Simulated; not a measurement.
# How long does CCSD(T) take for C3H9NOSi?

C3H9NOSi (SMILES C[Si](C)(N)C=O) has 15 atoms, and is taken here as neutral and with spin multiplicity 1. A run at the CCSD(T)/def2-SVP level (133 basis functions) finished in 65 s, on 2 threads of an AMD EPYC (Zen 3). Every run below took under five minutes.

Neighbour distances include: Si–N 1.74 Å, Si–C 1.88 to 1.94 Å, C–O 1.21 Å, N–H 1.02 Å. Single points, computed with an electronic-structure code. Each run used 2 threads of an AMD EPYC (Zen 3).

| Method | Basis | Energy (hartree) | Correlation energy (hartree) | Wall time | Notes |
| --- | --- | --- | --- | --- | --- |
| MP2 | def2-TZVPP (323 functions) | −538.31769 | −1.07734 | 32 s | 10 frozen orbitals |
| CCSD(T) | def2-SVP (133 functions) | −537.79656 | −0.95569 | 65 s | 10 frozen orbitals |

No ratio is drawn from the two times, since the runs differ in settings.

Another geometry was used too. Neighbour distances include: Si–N 1.72 Å, Si–C 1.90 to 1.92 Å, C–O 1.21 Å, N–H 1.01 Å. Single point, computed with an electronic-structure code. Settings: def2-SVP (133 functions); no search from other starts. r²SCAN-D4 took 5.1 s on 2 threads of an AMD EPYC (Zen 3). Result: energy −538.78522 hartree, HOMO–LUMO gap 3.32 eV.

The CCSD(T)/def2-SVP run was launched with `dft run input.yaml --threads 2 --pin off --max-ram 5220MiB --events-out events.jsonl --progress --plain --runs-dir runs`.

Times are wall-clock times, each measured once on a shared host, where other jobs can slow it. The program was a development build of December 2026, and later builds may differ in speed. Unless noted, its times include a search for a lower state from other starts. The results hold for the settings shown, and need not be converged.
